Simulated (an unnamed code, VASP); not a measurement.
# NbAuSb2 at 2 levels of theory: results, times and hardware

The system is a crystal of composition NbAuSb2. A relaxation of cell and atoms at the r²SCAN+rVV10 level (4 atoms, 8×8×8 k mesh) took 2.8 min in the unnamed code, on 2 threads of an Intel Xeon at 2.5 GHz (Skylake/Cascade Lake).

Starting cell: 4 atoms, space group R-3m, edges of 8.681 Å, angles of 22.4°, 20.89 Å³ per atom. Relaxation of cell and atoms, run with the unnamed code. Settings: plane waves to 500 eV with PAW; an 8×8×8 k mesh; no spin polarisation. r²SCAN+rVV10 took 2.8 min on 2 threads of an Intel Xeon at 2.5 GHz (Skylake/Cascade Lake). Result: relaxed volume 21.32 Å³/atom, no gap.

Another cell: 8 atoms, space group C2/m, edges of 8.723, 8.723 and 17.468 Å, angles of 22.1°, 22.1° and 22.5°, 20.86 Å³ per atom. Single point with forces and stress, computed with VASP 6.6.1. Settings: plane waves to 500 eV with PAW (Au, Nb_sv, Sb); a 6×6×4 k mesh; no spin polarisation; PBEsol. Result: no gap, pressure −0.1 GPa, largest force 0.007 eV/Å.

The r²SCAN+rVV10 run was launched with `dft run input.yaml --threads 2 --pin off --max-ram 2211MiB --backend cpu --events-out ev --progress --plain --runs-dir out`.

Each time is the wall time of a single run on a shared host, where other jobs can slow it. The times of the unnamed code are those of a development build of December 2026. The results hold for the settings shown, and need not be converged.
